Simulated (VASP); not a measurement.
# Fe4 at 2 levels of theory: results, times and hardware

The system is a slab of composition Fe4. A run at the r²SCAN level (4 atoms, 8×9×1 k mesh) took 21 min in VASP, with 1 MPI rank on an AMD EPYC 9R14 (Zen 4).

Cell: 4 atoms, edges of 4.170, 3.803 and 17.204 Å, angles of 90°. Single points with forces, stress and populations, run with VASP 6.6.1. Settings: plane waves to 520 eV with PAW (Fe); an 8×9×1 k mesh; spin-polarised.

| Method | Gap (eV) | Largest force (eV/Å) | Net moment (μB) | Wall time | Hardware |
| --- | --- | --- | --- | --- | --- |
| LDA | none | 0.203 | 10.70 | 4.6 min | 1 MPI rank, AMD EPYC 9R45 (Zen 5) |
| r²SCAN | none | 1.126 | 12.00 | 21 min | 1 MPI rank, AMD EPYC 9R14 (Zen 4) |

No cost ratio is given, since the runs differ in hardware. The time of r²SCAN includes a first step with PBE, which took 4.9 min.

Each step of the r²SCAN run was launched with `mpirun -np 1 vasp_std > vasp.out`.

Each time is the wall time of a single run on a shared host, where other jobs can slow it. The results hold for the settings shown, and need not be converged.
